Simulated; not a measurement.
# Sn25O47: results and run times by method

The system is a supercell of composition Sn25O47 with a charge of −1 per cell. A run at the HSE06 level (72 atoms, 1×1×1 shifted k mesh) finished in 37 s, on one NVIDIA GB200 GPU and 8 threads of an Arm Neoverse V2.

Cell: 72 atoms, edges of 9.538, 9.538 and 9.636 Å, angles of 90°, 12.18 Å³ per atom. Single point with forces, populations and analysis of states, computed with an electronic-structure code. Settings: plane waves to 420 eV with PAW; a 1×1×1 shifted k mesh; spin-polarised; symmetry off. HSE06 took 37 s on one NVIDIA GB200 GPU and 8 threads of an Arm Neoverse V2. Result: gap 0.53 eV, largest force 0.403 eV/Å, net moment 1.00 μB.

At one k point in this cell, the results of HSE06 may be off.

Starting cell: 72 atoms, edges of 9.538, 9.538 and 9.636 Å, angles of 90°, 12.18 Å³ per atom. Its atoms' positions may differ from those above. Relaxation of the atoms, run with an electronic-structure code. Further output: populations. Settings: plane waves to 420 eV with PAW; a 1×1×1 shifted k mesh; spin-polarised; symmetry off. PBEsol took 19 s on one NVIDIA GB200 GPU and 8 threads of an Arm Neoverse V2. Result: gap 0.23 eV, net moment 1.00 μB.

The HSE06 run was launched with `dft run in.yaml --threads 8 --pin off --max-ram 118750MiB --runs-dir r --events-out ev --progress --plain --backend cuda --devices 0, --max-vram 170GiB`.

Each time is the wall time of a single run on a shared host, where other jobs can slow it. Other jobs may have used the GPU too. The program was a development build of December 2026, and later builds may differ in speed. With spin, its times can include a search for a lower state. Gaps lie between the cell's highest filled and lowest empty level on the k mesh. Results belong to these settings; their convergence is not shown here.
